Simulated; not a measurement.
# What PBE and CCSD(T) cost for CH6FNOSi

CH6FNOSi has 11 atoms, and is taken here with a charge of +1 and with spin multiplicity 2. A run at the CCSD(T)/def2-SVP level (104 basis functions) finished in 6.0 min, on 1 thread of an Arm Neoverse V2. Every run below took under ten minutes.

Neighbour distances include: Si–O 1.66 Å, C–F 1.41 Å, C–O 1.37 Å, C–N 1.40 Å. Single points, run with an electronic-structure code. Settings: def2-SVP (104 functions); unrestricted. Each one ran with 1 thread of an Arm Neoverse V2.

| Method | Energy (hartree) | Correlation energy (hartree) | Wall time | Notes |
| --- | --- | --- | --- | --- |
| PBE | −559.95277 | – | 35 s |  |
| revPBE | −560.24920 | – | 36 s |  |
| r²SCAN | −560.22948 | – | 88 s |  |
| HF | −558.43287 | – | 26 s |  |
| B3LYP | −560.40462 | – | 53 s |  |
| BHLYP | −560.24237 | – | 32 s |  |
| PBE0 | −559.97261 | – | 38 s |  |
| MP2 | −559.16511 | −0.73223 | 22 s | 9 frozen orbitals |
| CCSD(T) | −559.23569 | −0.80282 | 6.0 min | 9 frozen orbitals |

No ratio to PBE is drawn for the higher levels, because of different settings or searches for a lower state. MP2 gives 91 % of the correlation energy of CCSD(T).

The CCSD(T) run was launched with `dft run molecule.yaml --threads 1 --pin off --max-ram 2610MiB --events-out events.jsonl --progress --plain --runs-dir runs`.

Times are wall-clock times, each measured once on a shared host, where other jobs can slow it. The times of the program are those of a development build of December 2026. Unless noted, its times include a search for a lower state from other starts. The results hold for the settings shown, and need not be converged.
